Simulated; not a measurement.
# ZrS3: results and run times by method

The system is a crystal of composition ZrS3. A relaxation of cell and atoms at the r²SCAN+rVV10 level (8 atoms, 4×4×6 k mesh) needed 72 s, on 4 threads of an Arm Neoverse V2. Every run below took under five minutes.

Starting cell: 8 atoms, space group C2/m, edges of 6.871, 6.871 and 4.303 Å, angles of 99.9°, 99.9° and 123.7°, 19.68 Å³ per atom. Relaxation of cell and atoms, run with an electronic-structure code. Settings: plane waves to 500 eV with PAW; a 4×4×6 k mesh; no spin polarisation. r²SCAN+rVV10 took 72 s on 4 threads of an Arm Neoverse V2. Result: relaxed volume 20.35 Å³/atom, gap 0.75 eV.

Starting cell: 8 atoms, space group C2/m, edges of 5.817, 5.817 and 5.695 Å, angles of 108.1°, 108.1° and 77.2°, 21.56 Å³ per atom. Relaxation of cell and atoms, run with an electronic-structure code. Settings: plane waves to 420 eV with PAW; a 4×4×4 k mesh; no spin polarisation. PBEsol took 60 s on 4 threads of an Arm Neoverse V1. Result: relaxed volume 20.64 Å³/atom, gap 0.33 eV.

The r²SCAN+rVV10 run was launched with `dft run input.yaml --threads 4 --pin off --max-ram 4608MiB --backend cpu --events-out ev --progress --plain --runs-dir out`.

Times are wall-clock times, each measured once on a host shared with other jobs, which makes it rough. The program was a development build of December 2026, and later builds may differ in speed. Gaps are read on the k mesh, which can miss the band edges. Results belong to these settings; their convergence is not shown here.
